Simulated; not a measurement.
# The cost of calculations on C2H3ClSi

C2H3ClSi has 7 atoms, and is taken here as neutral and with spin multiplicity 1. A run at the CCSD(T)/def2-TZVPP level (188 basis functions) took 70 s, on 2 threads of an Intel Xeon Platinum 8259CL (Cascade Lake).

Neighbour distances: C–Cl 1.64 to 1.82 Å, Si–C 1.64 Å, C–H 1.09 Å. Single points, run with an electronic-structure code. Settings: def2-TZVPP (188 functions). Hardware for each run: 2 threads of an Intel Xeon Platinum 8259CL (Cascade Lake).
- PBE-D4: 3.0 s; energy −827.14256 hartree
- r²SCAN-D4: 7.0 s; energy −827.46435 hartree
- B3LYP-D4: 5.5 s; energy −827.61462 hartree
- PBE0-D4: 4.2 s; energy −827.20112 hartree, HOMO–LUMO gap 4.29 eV
- ωB97M-V: 14 s; energy −827.48572 hartree
- CCSD(T) (12 frozen orbitals): 70 s; energy −826.45468 hartree, correlation energy −0.70921 hartree

At the same numerical settings on the same kind of machine, r²SCAN-D4 took about 2.4 times as long as PBE-D4, ωB97M-V about 4.7 times and CCSD(T) about 24 times.

The CCSD(T) run was launched with `dft run in.yaml --threads 2 --pin off --events-out ev --progress --plain --max-ram 4352MiB`.

Each time is the wall time of a single run on a host shared with other jobs, which makes it rough. The times of the program are those of a development build of December 2026. Unless noted, its times include a search for a lower state from other starts. Results belong to these settings; their convergence is not shown here.
